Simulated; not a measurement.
# What HF and r²SCAN cost for CH3NSi2

CH3NSi2 (SMILES C1[Si]2=N[SiH]12) has 7 atoms, and is taken here as neutral and with spin multiplicity 1. A run at the r²SCAN-D4/def2-SVP level (79 basis functions) took 2.4 s, on 1 thread of an Intel Xeon at 2.7 GHz. Every run below took under ten seconds.

Neighbour distances include: Si–Si 2.57 Å, Si–N 1.65 to 1.79 Å, Si–C 1.89 to 2.05 Å, Si–H 1.45 Å. Single points, computed with an electronic-structure code. Hardware for each run: 1 thread of an Intel Xeon at 2.7 GHz.
- r²SCAN-D4 (def2-SVP, 79 functions; no search from other starts): 2.4 s; energy −673.21250 hartree, HOMO–LUMO gap 2.17 eV
- HF (STO-3G, 31 functions): 0.39 s; energy −663.97675 hartree

No cost ratio is given, since the runs differ in settings.

The r²SCAN-D4/def2-SVP run was launched with `dft run input.yaml --threads 1 --pin off --max-ram 2610MiB --events-out events.jsonl --progress --plain --runs-dir runs`.

Times are wall-clock times, each measured once on a host shared with other jobs, which makes it rough. The times of the program are those of a development build of December 2026. Unless noted, its times include a search for a lower state from other starts. The results hold for the settings shown, and need not be converged.
